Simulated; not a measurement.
# How long does CCSD(T) take for Si2NH8S?

Si2NH8S (SMILES [SiH3][NH2+][SiH2]S) has 12 atoms, and is taken here with a charge of +1 and with spin multiplicity 1. A run at the CCSD(T)/def2-SVP level (108 basis functions) finished in 5.4 s, on 2 threads of an Arm Neoverse V2. Every run below took under ten seconds.

Neighbour distances include: Si–S 2.11 Å, Si–N 1.89 to 1.91 Å, S–H 1.36 Å, Si–H 1.48 Å. Single points, run with an electronic-structure code. Each one ran with 2 threads of an Arm Neoverse V2.
- PBE0 (def2-TZVPD, 241 functions; also forces): 8.7 s; energy −1036.15626 hartree, HOMO–LUMO gap 6.87 eV
- MP2 (def2-TZVPP, 269 functions; 16 frozen orbitals): 5.7 s; energy −1035.04773 hartree, correlation energy −0.63928 hartree
- CCSD(T) (def2-SVP, 108 functions; 16 frozen orbitals): 5.4 s; energy −1034.57810 hartree, correlation energy −0.58537 hartree

No ratio to PBE0/def2-TZVPD is drawn for MP2/def2-TZVPP or CCSD(T)/def2-SVP, since the runs differ in settings.

Another geometry was used too. Neighbour distances include: Si–S 2.12 Å, Si–N 1.87 to 1.90 Å, S–H 1.32 Å, Si–H 1.45 to 1.46 Å. Single point, computed with an electronic-structure code. Settings: def2-SVP (108 functions); no search from other starts. r²SCAN-D4 took 1.8 s on 2 threads of an Arm Neoverse V2. Result: energy −1036.07990 hartree.

The CCSD(T)/def2-SVP run was launched with `dft run input.yaml --threads 2 --pin off --max-ram 4350MiB --events-out events.jsonl --progress --plain --runs-dir runs`.

Times are wall-clock times, each measured once on a host shared with other jobs, which makes it rough. The times of the program are those of a development build of December 2026. Unless noted, its times include a search for a lower state from other starts. Results belong to these settings; their convergence is not shown here.
